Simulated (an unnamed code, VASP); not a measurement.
# ZnSnI6 at 2 levels of theory: results, times and hardware

The system is a periodic cell of composition ZnSnI6. A relaxation of cell and atoms at the r²SCAN+rVV10 level (8 atoms, 4×4×4 k mesh) finished in 1.8 min in the unnamed code, on 4 threads of an Intel Xeon Platinum 8488C (Sapphire Rapids).

Starting cell: 8 atoms, edges of 7.094, 7.088 and 7.624 Å, angles of 62.3°, 90° and 60.1°, 35.05 Å³ per atom. Relaxation of cell and atoms, computed with the unnamed code. Settings: plane waves to 500 eV with PAW; a 4×4×4 k mesh; no spin polarisation. r²SCAN+rVV10 took 1.8 min on 4 threads of an Intel Xeon Platinum 8488C (Sapphire Rapids). Result: relaxed volume 35.58 Å³/atom, gap 0.37 eV.

The cell is the same as at the start above. Single point with forces, stress and fields on a grid, run with VASP 6.6.1. Settings: plane waves to 520 eV with PAW (I, Sn_d, Zn); a 4×4×4 k mesh; no spin polarisation. PBEsol result: gap 0.10 eV, pressure 0.0 GPa.

The r²SCAN+rVV10 run was launched with `dft run input.yaml --threads 4 --pin off --max-ram 4608MiB --backend cpu --events-out ev --progress --plain --runs-dir out`.

Each time is the wall time of a single run on a host shared with other jobs, which makes it rough. The times of the unnamed code are those of a development build of December 2026. Gaps are read on the k mesh, which can miss the band edges. Results belong to these settings; their convergence is not shown here.
